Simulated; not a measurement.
# GaSi2H2OCl at 2 levels of theory: results, times and hardware

GaSi2H2OCl has 7 atoms, and is taken here as neutral and with spin multiplicity 1. A run at the r²SCAN-D4/def2-SVP level (110 basis functions) finished in 1.5 s, on 2 threads of an Intel Xeon 6975P-C (Granite Rapids).

Neighbour distances: Ga–Cl 2.19 Å, Ga–Si 2.64 to 2.79 Å, Si–O 1.62 to 1.66 Å, Si–H 1.49 to 1.51 Å. Single points, computed with an electronic-structure code. Each run used 2 threads of an Intel Xeon 6975P-C (Granite Rapids).

| Method | Basis | Energy (hartree) | HOMO–LUMO gap (eV) | Wall time | Notes |
| --- | --- | --- | --- | --- | --- |
| r²SCAN-D4 | def2-SVP (110 functions) | −3039.74769 | 1.95 | 1.5 s | no search from other starts |
| HF | STO-3G (52 functions) | −3001.65423 | – | 0.56 s |  |

No cost ratio is given, since the runs differ in settings.

The r²SCAN-D4/def2-SVP run was launched with `dft run input.yaml --threads 2 --pin off --max-ram 4350MiB --events-out events.jsonl --progress --plain --runs-dir runs`.

Times are wall-clock times, each measured once on a shared host, where other jobs can slow it. The program was a development build of December 2026, and later builds may differ in speed. Unless noted, its times include a search for a lower state from other starts. The results hold for the settings shown, and need not be converged.
